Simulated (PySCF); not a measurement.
# C6H14BP at 2 levels of theory: results, times and hardware

C6H14BP (SMILES CB(C)P1CCC1C) has 22 atoms, and is taken here as neutral and with spin multiplicity 1. An NMR calculation at the B3LYP/pcSseg-1 level (213 basis functions) needed 39 s in PySCF, on 1 thread of an Arm Neoverse V2.

Neighbour distances include: C–P 1.88 to 1.90 Å, B–P 1.89 Å, C–C 1.51 to 1.54 Å, B–C 1.57 to 1.58 Å. NMR calculations, run with PySCF 2.14.0 (with in-house routines). Settings: pcSseg-1 (213 functions); density fitting. Each one ran with 1 thread of an Arm Neoverse V2.
- B3LYP: 39 s; mean C shielding 152.2 ppm, mean H shielding 29.83 ppm, HOMO–LUMO gap 4.99 eV
- PBE0 (continuum solvent, tetrahydrofuran): 41 s; mean C shielding 158.4 ppm, mean H shielding 29.63 ppm, HOMO–LUMO gap 5.44 eV

No cost ratio is given, since the runs differ in settings.

Each time is the wall time of a single run on a shared host, where other jobs can slow it. Results belong to these settings; their convergence is not shown here.
